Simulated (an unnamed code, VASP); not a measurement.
# What HSE06 cost for In5Ga7As7P5

The system is an interface cell of composition In5Ga7As7P5. A run at the HSE06 level (24 atoms, 4×4×1 k mesh) needed 48 s in the unnamed code, on one NVIDIA H100 GPU and 4 threads of an AMD EPYC 7R13 (Zen 3).

Cell: 24 atoms, edges of 4.156, 4.156 and 33.753 Å, angles of 90°. Single point with forces, populations and analysis of states, computed with the unnamed code. Settings: plane waves to 420 eV with PAW; a 4×4×1 k mesh; no spin polarisation. HSE06 took 48 s on one NVIDIA H100 GPU and 4 threads of an AMD EPYC 7R13 (Zen 3). Result: gap 1.03 eV, largest force 0.021 eV/Å.

The cell is the same as above. Single point with forces and stress, computed with VASP 6.6.1. Settings: plane waves to 400 eV with PAW (As, Ga_d, In_d, P); a 6×6×1 k mesh; no spin polarisation. PBEsol result: gap 0.18 eV, largest force 0.015 eV/Å.

The HSE06 run was launched with `dft run in.yaml --threads 4 --pin off --max-ram 42750MiB --runs-dir r --events-out ev --progress --plain --backend cuda --devices 0, --max-vram 37GiB`.

Each time is the wall time of a single run on a host shared with other jobs, which makes it rough. Other jobs may have used the GPU too. The times of the unnamed code are those of a development build of December 2026. Gaps lie between the cell's highest filled and lowest empty level on the k mesh. The results hold for the settings shown, and need not be converged.
